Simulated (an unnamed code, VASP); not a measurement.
# Timings for SrICl: PBEsol and r²SCAN

The system is a crystal of composition SrICl. A relaxation of cell and atoms at the r²SCAN+rVV10 level (12 atoms, 4×6×4 k mesh) needed 2.2 min in the unnamed code, on 4 threads of an Arm Neoverse V2.

Starting cell: 12 atoms, space group Pnma, edges of 8.153, 4.681 and 9.352 Å, angles of 90°, 29.74 Å³ per atom. Relaxation of cell and atoms, run with the unnamed code. Settings: plane waves to 500 eV with PAW; a 4×6×4 k mesh; no spin polarisation. r²SCAN+rVV10 took 2.2 min on 4 threads of an Arm Neoverse V2. Result: relaxed volume 30.55 Å³/atom, gap 4.22 eV.

The cell is the same as at the start above. Single point with forces and stress, run with VASP 6.6.1. Settings: plane waves to 500 eV with PAW (Cl, I, Sr_sv); a 4×6×2 k mesh; no spin polarisation; PBEsol. Result: gap 3.61 eV, pressure 0.1 GPa, largest force 0.011 eV/Å.

The r²SCAN+rVV10 run was launched with `dft run input.yaml --threads 4 --pin off --max-ram 4608MiB --backend cpu --events-out ev --progress --plain --runs-dir out`.

Each time is the wall time of a single run on a host shared with other jobs, which makes it rough. The times of the unnamed code are those of a development build of December 2026. Gaps are read on the k mesh, which can miss the band edges. Results belong to these settings; their convergence is not shown here.
